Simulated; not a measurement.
# C8H16Cl2N2Sn: results and run times by method

C8H16Cl2N2Sn has 29 atoms, and is taken here as neutral and with spin multiplicity 1. A run at the CCSD(T)/def2-SVP level (282 basis functions) took 13 s, on one NVIDIA H100 GPU and 2 threads of an AMD EPYC 7R13 (Zen 3), building on an earlier run. Every run below took under a minute.

Neighbour distances include: Sn–Cl 2.39 Å, Sn–N 2.04 to 2.06 Å, C–N 1.46 to 1.47 Å, C–C 1.55 to 1.56 Å. Single points, computed with an electronic-structure code. Settings: no search from other starts; core potential; started from an earlier run. Each run used one NVIDIA H100 GPU and 2 threads of an AMD EPYC 7R13 (Zen 3).

| Method | Basis | Energy (hartree) | Correlation energy (hartree) | HOMO–LUMO gap (eV) | Wall time | Notes |
| --- | --- | --- | --- | --- | --- | --- |
| PBE-D4 | def2-SVP (282 functions) | −1557.26631 | – | 2.63 | 6.0 s |  |
| r²SCAN-D4 | def2-TZVP (530 functions) | −1558.74000 | – | 3.00 | 4.7 s | density fitting |
| HSE06-D4 | def2-TZVP (530 functions) | −1558.14432 | – | 3.98 | 3.7 s | density fitting |
| PBE0-D4 | def2-SVP (282 functions) | −1557.41033 | – | 4.80 | 4.0 s |  |
| MP2 | def2-TZVP (530 functions) | −1556.19301 | −2.43373 | – | 4.5 s | 24 frozen orbitals |
| RPA@PBE | def2-TZVP (530 functions) | −1557.48058 | −3.87419 | – | 8.5 s | 24 frozen orbitals |
| CCSD(T) | def2-SVP (282 functions) | −1555.00198 | −2.02267 | – | 13 s | 24 frozen orbitals |

No ratio to PBE-D4/def2-SVP is drawn for the higher levels, because of different settings or a start from an earlier run.

The CCSD(T)/def2-SVP run was launched with `dft run in.yaml --threads 2 --pin off --events-out ev --progress --plain --max-ram 32768MiB --backend cuda --devices 0, --max-vram 18GiB`.

Times are wall-clock times, each measured once on a shared host, where other jobs can slow it. Other jobs may have used the GPU too. The times of the program are those of a development build of December 2026. Results belong to these settings; their convergence is not shown here.
